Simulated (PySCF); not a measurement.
# Timings for C5H4ClNO: KT3, PBE0 and more

C5H4ClNO (SMILES Oc1ccc(Cl)cn1) has 12 atoms, and is taken here as neutral and with spin multiplicity 1. An NMR calculation at the PBE0/pcSseg-2 level (351 basis functions) took 72 s in PySCF, on 1 thread of an Arm Neoverse V1. Every run below took under five minutes.

Neighbour distances include: C–Cl 1.72 Å, C–O 1.34 Å, C–N 1.32 to 1.33 Å, C–C 1.38 to 1.39 Å. NMR calculations, computed with PySCF 2.14.0 (with in-house routines). Settings: pcSseg-2 (351 functions); density fitting. Hardware for each run: 1 thread of an Arm Neoverse V1.
- KT3: 86 s; mean C shielding 48.2 ppm, mean H shielding 24.79 ppm, HOMO–LUMO gap 3.89 eV
- B97-2: 60 s; mean C shielding 41.7 ppm, mean H shielding 24.56 ppm, HOMO–LUMO gap 5.47 eV
- PBE0 (also field gradients and fields on a grid): 72 s; mean C shielding 39.5 ppm, mean H shielding 24.39 ppm, HOMO–LUMO gap 5.74 eV
- ωB97X-D: 84 s; mean C shielding 37.9 ppm, mean H shielding 24.46 ppm, HOMO–LUMO gap 9.24 eV

At the same numerical settings on the same kind of machine, ωB97X-D took about as long as KT3. No ratio to KT3 is drawn for PBE0, since the runs differ in settings.

Times are wall-clock times, each measured once on a host shared with other jobs, which makes it rough. The results hold for the settings shown, and need not be converged.
